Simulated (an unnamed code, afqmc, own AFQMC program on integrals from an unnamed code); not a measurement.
What PBE cost for ZrCl

ZrCl has 2 atoms, and is taken here as neutral and with spin multiplicity 4, which need not be its ground state.

Neighbour distances: Zr–Cl 3.13 Å. Single points, computed with the unnamed code. Settings: unrestricted; core potential.

Method    Basis                       Energy (hartree)  Correlation energy (hartree)  Wall time  Hardware                                            Notes
BLYP      def2-QZVPP (151 functions)  −507.15936        –                             14 s       1 × NVIDIA H100 + 2 threads, AMD EPYC 7R13 (Zen 3)
PBE       def2-QZVPP (151 functions)  −507.00594        –                             20 s       1 × NVIDIA H100 + 2 threads, AMD EPYC 7R13 (Zen 3)
B97M-V    def2-QZVPP (151 functions)  −507.07927        –                             35 s       1 × NVIDIA H100 + 2 threads, AMD EPYC 7R13 (Zen 3)
r²SCAN    def2-QZVPP (151 functions)  −507.18034        –                             25 s       1 × NVIDIA H100 + 2 threads, AMD EPYC 7R13 (Zen 3)
HF        def2-QZVPP (151 functions)  −506.04281        –                             34 s       1 thread, AMD EPYC 7R13 (Zen 3)
B3LYP     def2-QZVPP (151 functions)  −507.21953        –                             16 s       1 × NVIDIA H100 + 2 threads, AMD EPYC 7R13 (Zen 3)
PBE0      def2-QZVPP (151 functions)  −507.02164        –                             21 s       1 × NVIDIA H100 + 2 threads, AMD EPYC 7R13 (Zen 3)
ωB97M-V   def2-QZVPP (151 functions)  −507.07481        –                             17 s       1 × NVIDIA H100 + 2 threads, AMD EPYC 7R13 (Zen 3)
B2PLYP    def2-QZVPP (151 functions)  −506.90649        –                             20 s       1 × NVIDIA H100 + 2 threads, AMD EPYC 7R13 (Zen 3)  9 frozen orbitals
MP2       def2-SVP (49 functions)     −506.00289        −0.15195                      3.5 s      1 thread, Intel Xeon 6975P-C (Granite Rapids)       9 frozen orbitals; also forces
RPA@PBE   def2-SVP (49 functions)     −506.12814        −0.31453                      12 s       1 thread, Intel Xeon 6975P-C (Granite Rapids)       9 frozen orbitals
CCSD(T)   def2-QZVPP (151 functions)  −506.31906        −0.27624                      66 s       1 × NVIDIA H100 + 2 threads, AMD EPYC 7R13 (Zen 3)  9 frozen orbitals
CCSDT(Q)  def2-SVP (49 functions)     −506.02533        −0.17439                      65 s       1 thread, Intel Xeon 6975P-C (Granite Rapids)       9 frozen orbitals

No ratio to PBE/def2-QZVPP is drawn for the higher levels, because of different hardware or settings or searches for a lower state.

Another geometry was used too. Neighbour distances: Zr–Cl 2.34 Å. The geometry need not be a minimum. Single points, computed with afqmc (an in-house AFQMC program). Settings: unrestricted; 11 correlated electrons; integrals made beforehand.

Method    Basis                     Energy (hartree)  Hardware                                            Notes
AFQMC/HF  def2-SVP (49 functions)   −506.08117        1 thread, Arm Neoverse V1                           phaseless, with the HF trial state; statistical error 1.57 millihartree
AFQMC/HF  def2-TZVP (77 functions)  −506.31720        1 × NVIDIA H100 + 2 threads, AMD EPYC 7R13 (Zen 3)  phaseless, with the HF trial state; statistical error 0.97 millihartree

The AFQMC/HF/def2-TZVP run was launched with:
    afqmc ham --method phaseless --trial hf --walkers 1400 --populations 20 --least-time 40 --time-step 0.005 --steps-per-block 20 --equilibration-blocks 160 --max-blocks 4000 --target-error 0.001 --factor-cut 1e-05 --start spin_pure --seed 4990 --taylor-order 6

Each time is the wall time of a single run on a shared host, where other jobs can slow it. Other jobs may have used the GPU too. The times of the unnamed code are those of a development build of December 2026. Unless noted, its times include a search for a lower state from other starts. The results hold for the settings shown, and need not be converged.
